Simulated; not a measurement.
Timings for GaNH3: PBE, CCSD(T) and more

GaNH3 has 5 atoms, and is taken here with a charge of −1 and with spin multiplicity 1. A run at the CCSD(T)/def2-TZVPP level (121 basis functions) finished in 19 s, on 1 thread of an Arm Neoverse V1. Every run below took under a minute.

Neighbour distances: Ga–N 1.92 Å, Ga–H 1.73 Å, N–H 1.02 Å. Single points, run with an electronic-structure code. Settings: def2-TZVPP (121 functions). Each run used 1 thread of an Arm Neoverse V1.

Method   Energy (hartree)  Correlation energy (hartree)  Wall time  Notes
PBE      −1981.07818       –                             1.9 s
SVWN5    −1977.95814       –                             1.1 s
r²SCAN   −1981.39548       –                             4.8 s
HF       −1979.44828       –                             1.1 s
B3LYP    −1981.49923       –                             2.4 s
PBE0-D4  −1981.12000       –                             2.0 s
ωB97M-V  −1981.30705       –                             9.6 s
B2PLYP   −1981.02780       –                             4.5 s      10 frozen orbitals
MP2      −1979.90790       −0.45959                      2.0 s      10 frozen orbitals
RPA@PBE  −1980.14400       −0.73643                      3.9 s      10 frozen orbitals
CCSD(T)  −1979.93990       −0.49159                      19 s       10 frozen orbitals

On like hardware and at like settings, B2PLYP took about 2.4 times as long as PBE, MP2 about 1.1 times and RPA@PBE about 2.1 times. No ratio to PBE is drawn for CCSD(T), since the runs differ in settings. MP2 gives 93 % of the correlation energy of CCSD(T).

The CCSD(T) run was launched with:
    dft run input.yaml --threads 1 --pin off --max-ram 3480MiB --events-out events.jsonl --progress --plain --runs-dir runs

Each time is the wall time of a single run on a shared host, where other jobs can slow it. The times of the program are those of a development build of December 2026. Unless noted, its times include a search for a lower state from other starts. The results hold for the settings shown, and need not be converged.
